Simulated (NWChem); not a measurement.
# What HF and B3LYP cost for C2H6BN

C2H6BN (SMILES BN1CC1) has 10 atoms, and is taken here as neutral and with spin multiplicity 1. A run at the B3LYP/6-31G* level (72 basis functions) finished in 32 s in NWChem, on 1 thread of an Intel Xeon Platinum 8488C (Sapphire Rapids). Every run below took under a minute.

Neighbour distances include: C–N 1.42 Å, B–N 1.36 Å, C–C 1.49 Å, C–H 1.08 Å. Single points with forces, computed with NWChem 7.3.0. Each one ran with 1 thread of an Intel Xeon Platinum 8488C (Sapphire Rapids).

| Method | Basis | Energy (hartree) | HOMO–LUMO gap (eV) | Dipole (D) | Wall time | Notes |
| --- | --- | --- | --- | --- | --- | --- |
| HF | 3-21G (48 functions) | −157.43856 | 15.34 | 2.41 | 2.8 s |  |
| B3LYP | 6-31G* (72 functions) | −159.40290 | 7.84 | 2.34 | 32 s | Cartesian functions |

No cost ratio is given, since the runs differ in settings.

The B3LYP/6-31G* run was launched with `nwchem input.nw > input.out`.

Each time is the wall time of a single run on a shared host, where other jobs can slow it. The results hold for the settings shown, and need not be converged.
